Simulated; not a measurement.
The cost of calculations on AlBSiHO

AlBSiHO (SMILES [B]1O[Si][AlH]1) has 5 atoms, and is taken here as neutral and with spin multiplicity 2. A run at the r²SCAN-D4/def2-SVP level (69 basis functions) finished in 3.3 s, on 1 thread of an Intel Xeon at 2.7 GHz. Every run below took under ten seconds.

Neighbour distances include: Al–Si 2.37 Å, Si–O 2.05 Å, Al–B 2.11 Å, B–O 1.23 Å. Single points, run with an electronic-structure code. Settings: unrestricted. Each run used 1 thread of an Intel Xeon at 2.7 GHz.

Method     Basis                    Energy (hartree)  Wall time  Notes
r²SCAN-D4  def2-SVP (69 functions)  −632.18530        3.3 s      no search from other starts
HF         STO-3G (29 functions)    −623.31756        0.63 s

No cost ratio is given, since the runs differ in settings.

The r²SCAN-D4/def2-SVP run was launched with:
    dft run input.yaml --threads 1 --pin off --max-ram 2610MiB --events-out events.jsonl --progress --plain --runs-dir runs

Times are wall-clock times, each measured once on a shared host, where other jobs can slow it. The program was a development build of December 2026, and later builds may differ in speed. Unless noted, its times include a search for a lower state from other starts. The results hold for the settings shown, and need not be converged.
